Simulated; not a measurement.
# The cost of calculations on C3H4Li

C3H4Li (SMILES [CH2][C]1[LiH][CH]1) has 8 atoms, and is taken here as neutral and with spin multiplicity 2. A run at the r²SCAN-D4/def2-SVP level (71 basis functions) needed 7.5 s, on 1 thread of an Intel Xeon at 2.5 GHz (Skylake/Cascade Lake). Every run below took under ten seconds.

Neighbour distances: C–C 1.22 to 1.35 Å, Li–C 2.17 to 2.32 Å, C–H 1.05 to 1.07 Å, Li–H 1.40 Å. Single points, run with an electronic-structure code. Settings: unrestricted. Each run used 1 thread of an Intel Xeon at 2.5 GHz (Skylake/Cascade Lake).

| Method | Basis | Energy (hartree) | Wall time | Notes |
| --- | --- | --- | --- | --- |
| r²SCAN-D4 | def2-SVP (71 functions) | −123.91303 | 7.5 s | no search from other starts |
| HF | STO-3G (24 functions) | −121.72135 | 0.97 s |  |

No ratio is drawn from the two times, since the runs differ in settings. ⟨S²⟩ of the unrestricted determinant reaches 1.07, against 0.75 for a pure spin state.

The r²SCAN-D4/def2-SVP run was launched with `dft run input.yaml --threads 1 --pin off --max-ram 2610MiB --events-out events.jsonl --progress --plain --runs-dir runs`.

Times are wall-clock times, each measured once on a shared host, where other jobs can slow it. The program was a development build of December 2026, and later builds may differ in speed. Unless noted, its times include a search for a lower state from other starts. The results hold for the settings shown, and need not be converged.
